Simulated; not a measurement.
# How long does HSE06 take for Y6PtI10?

The system is a periodic cell of composition Y6PtI10. A run at the HSE06 level (17 atoms, 2×2×2 k mesh) finished in 90 s, on one NVIDIA H100 GPU and 4 threads of an AMD EPYC 7R13 (Zen 3). Every run below took under five minutes.

Cell: 17 atoms, space group P-1, edges of 7.699, 9.680 and 9.709 Å, angles of 107.2°, 96.9° and 104.7°, 38.42 Å³ per atom. Single points with forces, stress and bands on a path, computed with an electronic-structure code. Settings: no spin polarisation. Each run used one NVIDIA H100 GPU and 4 threads of an AMD EPYC 7R13 (Zen 3).
- PBE (plane waves to 420 eV with PAW; 4×4×4 mesh): 7.5 s; gap 0.67 eV, pressure 0.3 GPa, largest force 0.072 eV/Å
- r²SCAN (plane waves to 500 eV with PAW; 4×4×4 mesh): 8.5 s; gap 0.87 eV, pressure 0.0 GPa, largest force 0.001 eV/Å
- HSE06 (plane waves to 420 eV with PAW; 2×2×2 mesh): 90 s; gap 1.19 eV, pressure −0.1 GPa, largest force 0.135 eV/Å
- PBE0 (plane waves to 420 eV with PAW; 2×2×2 mesh; also fields on a grid): 2.3 min; gap 1.86 eV, pressure −0.2 GPa, largest force 0.145 eV/Å

No ratio to PBE is drawn for r²SCAN, HSE06 or PBE0, since the runs differ in settings.

Starting cell: 17 atoms, space group P-1, edges of 7.741, 9.735 and 9.779 Å, angles of 106.8°, 96.5° and 104.1°, 39.45 Å³ per atom. Relaxation of cell and atoms, run with an electronic-structure code. Settings: plane waves to 500 eV with PAW; a 4×4×4 k mesh; no spin polarisation. r²SCAN took 34 s on one NVIDIA H100 GPU and 4 threads of an AMD EPYC 7R13 (Zen 3). Result: relaxed volume 38.42 Å³/atom, gap 0.87 eV.

Each time is the wall time of a single run on a host shared with other jobs, which makes it rough. Other jobs may have used the GPU too. The times of the program are those of a development build of December 2026. Gaps are read on the k mesh, which can miss the band edges. The results hold for the settings shown, and need not be converged.
